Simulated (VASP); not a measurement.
# The cost of calculations on TaSi27C26

The system is a supercell of composition TaSi27C26. A run at the r²SCAN level (54 atoms, 3×3×3 k mesh) needed 6.4 min in VASP, on one NVIDIA H100 GPU and 4 MPI ranks on an AMD EPYC 7R13 (Zen 3). Every run below took under ten minutes.

Cell: 54 atoms, edges of 9.245 Å, angles of 60°, 10.35 Å³ per atom. Single points with forces, stress and populations, run with VASP 6.6.1. Settings: a 3×3×3 k mesh; spin-polarised.
- PBE (plane waves to 520 eV with PAW (C, Si, Ta_pv)): 4.1 min on one NVIDIA H100 GPU and 1 MPI rank on an AMD EPYC 7R13 (Zen 3); no gap, pressure 11.3 GPa, largest force 0.024 eV/Å, net moment 0.41 μB
- r²SCAN (plane waves to 580 eV with PAW (C, Si, Ta_pv); also field gradients): 6.4 min on one NVIDIA H100 GPU and 4 MPI ranks on an AMD EPYC 7R13 (Zen 3); no gap, pressure 8.1 GPa, largest force 0.360 eV/Å, net moment 0.41 μB

No ratio is drawn from the two times, since the runs differ in hardware and settings. The time of r²SCAN includes a first step with PBE, which took 2.7 min.

Each step of the r²SCAN run was launched with `mpirun -np 4 vasp_std > vasp.out`.

Times are wall-clock times, each measured once on a shared host, where other jobs can slow it. Other jobs may have used the GPU too. The results hold for the settings shown, and need not be converged.
